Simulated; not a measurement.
# AlBSiHO: results and run times by method

AlBSiHO has 5 atoms, and is taken here as neutral and with spin multiplicity 2. A run at the r²SCAN-D4/def2-SVP level (69 basis functions) took 3.9 s, on 1 thread of an Intel Xeon at 2.7 GHz.

Neighbour distances include: Al–Si 2.84 Å, Si–O 1.66 Å, Al–O 1.70 Å, B–Si 1.95 Å. Single points, run with an electronic-structure code. Settings: unrestricted. Each run used 1 thread of an Intel Xeon at 2.7 GHz.

| Method | Basis | Energy (hartree) | Wall time | Notes |
| --- | --- | --- | --- | --- |
| r²SCAN-D4 | def2-SVP (69 functions) | −632.17443 | 3.9 s | no search from other starts |
| HF | STO-3G (29 functions) | −623.29217 | 0.80 s |  |

No cost ratio is given, since the runs differ in settings. ⟨S²⟩ of the unrestricted determinant reaches 0.91, against 0.75 for a pure spin state.

The r²SCAN-D4/def2-SVP run was launched with `dft run input.yaml --threads 1 --pin off --max-ram 2610MiB --events-out events.jsonl --progress --plain --runs-dir runs`.

Each time is the wall time of a single run on a host shared with other jobs, which makes it rough. The times of the program are those of a development build of December 2026. Unless noted, its times include a search for a lower state from other starts. The results hold for the settings shown, and need not be converged.
